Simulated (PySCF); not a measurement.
How long does HSE06 take for C3H5O2?

C3H5O2 (SMILES [CH]1OCCO1) has 10 atoms, and is taken here as neutral and with spin multiplicity 2. A run at the HSE06/def2-TZVP level (185 basis functions) took 24 s in PySCF, on 1 thread of an Arm Neoverse V1.

Neighbour distances: C–O 1.36 to 1.42 Å, C–C 1.52 Å, C–H 1.10 to 1.11 Å. Single points, run with PySCF 2.14.0 (with in-house routines). Settings: def2-TZVP (185 functions); unrestricted; density fitting. Each one ran with 1 thread of an Arm Neoverse V1.

Method         Energy (hartree)  Dipole (D)  Wall time
BP86-D3(BJ)    −267.80962        2.18        18 s
PBE-D3(BJ)     −267.49510        2.15        18 s
r²SCAN-D3(BJ)  −267.65888        2.11        37 s
HF             −266.27815        2.05        5.3 s
BHandHLYP      −267.65127        2.15        12 s
HSE06          −267.52393        2.14        24 s
PBE0-D3(BJ)    −267.50625        2.14        12 s

At the same numerical settings on the same kind of machine, PBE0-D3(BJ) took about 0.69 times as long as PBE-D3(BJ). A ratio under one can come from fewer iterations or a quieter host. No ratio to PBE-D3(BJ) is drawn for r²SCAN-D3(BJ), since the runs differ in settings.

Times are wall-clock times, each measured once on a shared host, where other jobs can slow it. Results belong to these settings; their convergence is not shown here.
